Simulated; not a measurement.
# C5H2BrNS: results and run times by method

C5H2BrNS (SMILES N#Cc1sccc1Br) has 10 atoms, and is taken here as neutral and with spin multiplicity 1. A run at the CCSD(T)/def2-SVP level (144 basis functions) needed 65 s, on 2 threads of an Arm Neoverse V1. Every run below took under five minutes.

Neighbour distances include: C–Br 1.86 Å, C–S 1.71 to 1.73 Å, C–N 1.16 Å, C–C 1.37 to 1.42 Å. Single points, computed with an electronic-structure code. Hardware for each run: 2 threads of an Arm Neoverse V1.
- MP2 (def2-TZVPP, 304 functions; 20 frozen orbitals): 21 s; energy −3216.37674 hartree, correlation energy −1.41220 hartree
- CCSD(T) (def2-SVP, 144 functions; 20 frozen orbitals): 65 s; energy −3215.46239 hartree, correlation energy −1.23225 hartree

No ratio is drawn from the two times, since the runs differ in settings.

Another geometry was used too. Neighbour distances include: C–Br 1.89 Å, C–S 1.71 to 1.74 Å, C–N 1.15 Å, C–C 1.36 to 1.41 Å. Single point, run with an electronic-structure code. Settings: def2-SVP (144 functions); no search from other starts. r²SCAN-D4 took 3.9 s on 2 threads of an Arm Neoverse V1. Result: energy −3218.01165 hartree, HOMO–LUMO gap 3.95 eV.

The CCSD(T)/def2-SVP run was launched with `dft run input.yaml --threads 2 --pin off --max-ram 5220MiB --events-out events.jsonl --progress --plain --runs-dir runs`.

Each time is the wall time of a single run on a shared host, where other jobs can slow it. The times of the program are those of a development build of December 2026. Unless noted, its times include a search for a lower state from other starts. Results belong to these settings; their convergence is not shown here.
